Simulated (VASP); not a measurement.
# What PBE and r²SCAN cost for SnSi24C23

The system is a supercell of composition SnSi24C23. A run at the r²SCAN level (48 atoms, 4×4×2 k mesh) took 3.1 min in VASP, on one NVIDIA H100 GPU and 4 MPI ranks on an AMD EPYC 7R13 (Zen 3).

Cell: 48 atoms, edges of 6.190, 6.190 and 15.170 Å, angles of 90°, 90° and 120°, 10.49 Å³ per atom. Single points with forces and stress, run with VASP 6.6.1. Settings: a 4×4×2 k mesh; no spin polarisation.

| Method | Basis | Gap (eV) | Pressure (GPa) | Largest force (eV/Å) | Wall time | Hardware | Notes |
| --- | --- | --- | --- | --- | --- | --- | --- |
| PBE | PAW (C, Si, Sn_d), 520 eV | none | 9.6 | 0.025 | 18 min | 1 MPI rank, Intel Xeon | also fields on a grid |
| r²SCAN | PAW (C, Si, Sn_d), 580 eV | none | 6.2 | 0.355 | 3.1 min | 1 × NVIDIA H100 + 4 MPI ranks, AMD EPYC 7R13 (Zen 3) | also field gradients |

No ratio is drawn from the two times, since the runs differ in hardware and settings. The time of r²SCAN includes a first step with PBE, which took 83 s.

Each step of the r²SCAN run was launched with `mpirun -np 4 vasp_std > vasp.out`.

Each time is the wall time of a single run on a host shared with other jobs, which makes it rough. Other jobs may have used the GPU too. The results hold for the settings shown, and need not be converged.
